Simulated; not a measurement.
# How long does CCSD(T) take for C6H7ClO2?

C6H7ClO2 (SMILES CC(=O)C(C=CCl)=CO) has 16 atoms, and is taken here as neutral and with spin multiplicity 1. A run at the CCSD(T)/def2-SVP level (165 basis functions) finished in 3.6 min, on 2 threads of an Intel Xeon at 2.5 GHz (Skylake/Cascade Lake). Every run below took under five minutes.

Neighbour distances include: C–Cl 1.73 Å, C–O 1.24 to 1.29 Å, C–C 1.34 to 1.50 Å, O–H 1.03 Å. Single points, computed with an electronic-structure code. Hardware for each run: 2 threads of an Intel Xeon at 2.5 GHz (Skylake/Cascade Lake).
- MP2 (def2-TZVPP, 388 functions; 13 frozen orbitals): 72 s; energy −842.25597 hartree, correlation energy −1.62497 hartree
- CCSD(T) (def2-SVP, 165 functions; 13 frozen orbitals): 3.6 min; energy −841.44275 hartree, correlation energy −1.40896 hartree

No cost ratio is given, since the runs differ in settings.

Another geometry was used too. Neighbour distances include: C–Cl 1.72 Å, C–O 1.21 to 1.34 Å, C–C 1.33 to 1.51 Å, O–H 0.96 Å. Single point, computed with an electronic-structure code. Settings: def2-SVP (165 functions); no search from other starts. r²SCAN-D4 took 8.4 s on 2 threads of an Intel Xeon at 2.5 GHz (Skylake/Cascade Lake). Result: energy −842.79017 hartree, HOMO–LUMO gap 3.49 eV.

The CCSD(T)/def2-SVP run was launched with `dft run input.yaml --threads 2 --pin off --max-ram 5220MiB --events-out events.jsonl --progress --plain --runs-dir runs`.

Each time is the wall time of a single run on a shared host, where other jobs can slow it. The program was a development build of December 2026, and later builds may differ in speed. Unless noted, its times include a search for a lower state from other starts. Results belong to these settings; their convergence is not shown here.
